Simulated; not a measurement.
# CH8Al2OSi: results and run times by method

CH8Al2OSi (SMILES C[Si](O)([AlH2])[AlH2]) has 13 atoms, and is taken here as neutral and with spin multiplicity 1. A run at the CCSD(T)/def2-TZVPP level (300 basis functions) took 3.4 min, on 4 threads of an Arm Neoverse V2. Every run below took under five minutes.

Neighbour distances include: Al–Si 2.47 Å, Si–O 1.68 Å, Si–C 1.88 Å, Al–H 1.59 to 1.60 Å. Single points, computed with an electronic-structure code. Each run used 4 threads of an Arm Neoverse V2.

| Method | Basis | Energy (hartree) | Correlation energy (hartree) | HOMO–LUMO gap (eV) | Dipole (D) | Wall time | Notes |
| --- | --- | --- | --- | --- | --- | --- | --- |
| PBE-D4 | def2-TZVPP (300 functions) | −892.01657 | – | 2.02 | 0.55 | 3.1 s | also forces |
| r²SCAN-D4 | def2-TZVPP (300 functions) | −892.43337 | – | 2.38 | 0.50 | 5.5 s | also forces |
| B3LYP-D4 | def2-TZVPP (300 functions) | −892.67099 | – | 3.38 | 0.39 | 6.5 s | also forces |
| PBE0-D4 | def2-TZVPP (300 functions) | −892.10127 | – | 3.71 | – | 3.8 s |  |
| ωB97X-V | def2-TZVPP (300 functions) | −892.41502 | – | 7.64 | – | 10 s |  |
| B2PLYP | def2-TZVPP (300 functions) | −892.12868 | – | – | – | 7.0 s | 17 frozen orbitals |
| MP2 | def2-QZVPP (564 functions) | −891.02639 | −0.75136 | – | – | 30 s | 17 frozen orbitals |
| CCSD(T) | def2-TZVPP (300 functions) | −891.03535 | −0.78913 | – | – | 3.4 min | 17 frozen orbitals |

On like hardware and at like settings, r²SCAN-D4/def2-TZVPP took about 1.8 times as long as PBE-D4/def2-TZVPP, and B3LYP-D4/def2-TZVPP about 2.1 times. No ratio to PBE-D4/def2-TZVPP is drawn for the other higher levels, since the runs differ in settings.

The CCSD(T)/def2-TZVPP run was launched with `dft run in.yaml --threads 4 --pin off --events-out ev --progress --plain --max-ram 10444MiB`.

Each time is the wall time of a single run on a host shared with other jobs, which makes it rough. The program was a development build of December 2026, and later builds may differ in speed. Unless noted, its times include a search for a lower state from other starts. The results hold for the settings shown, and need not be converged.
